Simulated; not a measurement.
# C2H8BO2: results and run times by method

C2H8BO2 (SMILES CCOB[OH2+]) has 13 atoms, and is taken here with a charge of +1 and with spin multiplicity 1. A run at the r²SCAN-D4/def2-SVP level (110 basis functions) finished in 1.5 s, on 2 threads of an Arm Neoverse V2. Every run below took under ten seconds.

Neighbour distances include: C–O 1.43 Å, B–O 1.29 to 1.47 Å, C–C 1.52 Å, O–H 0.97 Å. Single points, run with an electronic-structure code. Hardware for each run: 2 threads of an Arm Neoverse V2.
- r²SCAN-D4 (def2-SVP, 110 functions; no search from other starts): 1.5 s; energy −255.78127 hartree
- HF (STO-3G, 33 functions): 0.12 s; energy −251.45036 hartree

No ratio is drawn from the two times, since the runs differ in settings.

The r²SCAN-D4/def2-SVP run was launched with `dft run input.yaml --threads 2 --pin off --max-ram 4350MiB --events-out events.jsonl --progress --plain --runs-dir runs`.

Each time is the wall time of a single run on a host shared with other jobs, which makes it rough. The program was a development build of December 2026, and later builds may differ in speed. Unless noted, its times include a search for a lower state from other starts. Results belong to these settings; their convergence is not shown here.
